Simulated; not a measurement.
# What HF and r²SCAN cost for CH5AlGaN

CH5AlGaN has 9 atoms, and is taken here as neutral and with spin multiplicity 1. A run at the r²SCAN-D4/def2-SVP level (103 basis functions) needed 3.3 s, on 2 threads of an Intel Xeon at 2.5 GHz (Skylake/Cascade Lake). Every run below took under ten seconds.

Neighbour distances include: Ga–Al 2.96 Å, Ga–C 2.31 Å, Al–N 1.95 Å, C–N 1.29 Å. Single points, run with an electronic-structure code. Hardware for each run: 2 threads of an Intel Xeon at 2.5 GHz (Skylake/Cascade Lake).

| Method | Basis | Energy (hartree) | HOMO–LUMO gap (eV) | Wall time | Notes |
| --- | --- | --- | --- | --- | --- |
| r²SCAN-D4 | def2-SVP (103 functions) | −2262.62461 | 2.55 | 3.3 s | no search from other starts |
| HF | STO-3G (42 functions) | −2233.83200 | – | 3.3 s |  |

No ratio is drawn from the two times, since the runs differ in settings.

The r²SCAN-D4/def2-SVP run was launched with `dft run input.yaml --threads 2 --pin off --max-ram 4350MiB --events-out events.jsonl --progress --plain --runs-dir runs`.

Each time is the wall time of a single run on a shared host, where other jobs can slow it. The times of the program are those of a development build of December 2026. Unless noted, its times include a search for a lower state from other starts. The results hold for the settings shown, and need not be converged.
